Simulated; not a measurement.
# The cost of calculations on C4O4Ru

C4O4Ru (SMILES [O+]#[C][Ru-4]([C]#[O+])([C]#[O+])[C]#[O+]) has 9 atoms, and is taken here as neutral and with spin multiplicity 3, which need not be its ground state. A run at the CCSD(T)/def2-SVP level (143 basis functions) finished in 11 min, on 2 threads of an Arm Neoverse V1.

Neighbour distances: Ru–C 1.95 Å, C–O 1.14 Å. Single points, run with an electronic-structure code. Settings: unrestricted; core potential. Each one ran with 2 threads of an Arm Neoverse V1.

| Method | Basis | Energy (hartree) | Correlation energy (hartree) | Wall time | Notes |
| --- | --- | --- | --- | --- | --- |
| MP2 | def2-TZVPP (304 functions) | −547.42920 | −2.13745 | 95 s | 8 frozen orbitals |
| CCSD(T) | def2-SVP (143 functions) | −546.37348 | −1.66542 | 11 min | 8 frozen orbitals |

No ratio is drawn from the two times, since the runs differ in settings.

Another geometry was used too. Neighbour distances: Ru–C 1.90 to 1.94 Å, C–O 1.14 to 1.15 Å. Single point, computed with an electronic-structure code. Settings: def2-SVPD (206 functions); unrestricted; core potential. PBE0 took 66 s on 2 threads of an Arm Neoverse V1. Result: energy −547.41598 hartree.

The CCSD(T)/def2-SVP run was launched with `dft run input.yaml --threads 2 --pin off --max-ram 6090MiB --events-out events.jsonl --progress --plain --runs-dir runs`.

Times are wall-clock times, each measured once on a shared host, where other jobs can slow it. The times of the program are those of a development build of December 2026. Unless noted, its times include a search for a lower state from other starts. Results belong to these settings; their convergence is not shown here.
